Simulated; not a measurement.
# CH5AlCl2Si at 4 levels of theory: results, times and hardware

CH5AlCl2Si (SMILES [SiH3][CH2][Al]([Cl])[Cl]) has 10 atoms, and is taken here as neutral and with spin multiplicity 1. A run at the CCSD(T)/def2-SVP level (111 basis functions) took 5.7 s, on 2 threads of an Arm Neoverse V2. Every run below took under a minute.

Neighbour distances include: Al–Cl 2.10 Å, Si–C 1.89 Å, Al–C 1.93 Å, Si–H 1.49 Å. Single points, run with an electronic-structure code. Each run used 2 threads of an Arm Neoverse V2.

| Method | Basis | Energy (hartree) | Correlation energy (hartree) | HOMO–LUMO gap (eV) | Dipole (D) | Wall time | Notes |
| --- | --- | --- | --- | --- | --- | --- | --- |
| PBE0 | def2-TZVPD (260 functions) | −1493.06216 | – | 7.58 | 2.05 | 11 s | also forces |
| MP2 | def2-TZVPP (269 functions) | −1491.60584 | −0.74921 | – | – | 5.7 s | 21 frozen orbitals |
| CCSD(T) | def2-SVP (111 functions) | −1490.95259 | −0.64154 | – | – | 5.7 s | 21 frozen orbitals |

No ratio to PBE0/def2-TZVPD is drawn for MP2/def2-TZVPP or CCSD(T)/def2-SVP, since the runs differ in settings.

Another geometry was used too. Neighbour distances include: Al–Cl 2.04 Å, Si–C 1.91 Å, Al–C 1.99 Å, Si–H 1.47 Å. Single point, run with an electronic-structure code. Settings: def2-SVP (111 functions); no search from other starts. r²SCAN-D4 took 2.0 s on 2 threads of an Arm Neoverse V2. Result: energy −1492.96891 hartree.

The CCSD(T)/def2-SVP run was launched with `dft run input.yaml --threads 2 --pin off --max-ram 4350MiB --events-out events.jsonl --progress --plain --runs-dir runs`.

Each time is the wall time of a single run on a shared host, where other jobs can slow it. The program was a development build of December 2026, and later builds may differ in speed. Unless noted, its times include a search for a lower state from other starts. The results hold for the settings shown, and need not be converged.
